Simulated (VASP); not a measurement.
# Cs2CdSb at 2 levels of theory: results, times and hardware

The system is a crystal of composition Cs2CdSb. A relaxation of cell and atoms at the r²SCAN level (8 atoms, 3×3×3 k mesh) needed 1.9 h in VASP, with 1 MPI rank on an AMD EPYC (Zen 5).

Starting cell: 8 atoms, space group C222_1, edges of 7.085, 7.085 and 6.675 Å, angles of 90°, 90° and 76.9°, 40.80 Å³ per atom. Relaxations of cell and atoms, run with VASP 6.6.1. Settings: a 3×3×3 k mesh.

| Method | Basis | Relaxed volume (Å³/atom) | Gap (eV) | Wall time | Hardware | Notes |
| --- | --- | --- | --- | --- | --- | --- |
| LDA | PAW (Cd, Cs_sv, Sb), 500 eV | 38.57 | none | 26 min | 1 MPI rank, Intel Xeon | spin-polarised; also populations |
| r²SCAN | PAW (Cd, Cs_sv, Sb), 550 eV | 43.56 | none | 1.9 h | 1 MPI rank, AMD EPYC (Zen 5) | no spin polarisation |

No ratio is drawn from the two times, since the runs differ in hardware and settings. The time of r²SCAN includes a first relaxation with PBE, which took 23 min.

Each step of the r²SCAN run was launched with `mpirun -np 1 vasp_std > vasp.out`.

Each time is the wall time of a single run on a shared host, where other jobs can slow it. Results belong to these settings; their convergence is not shown here.
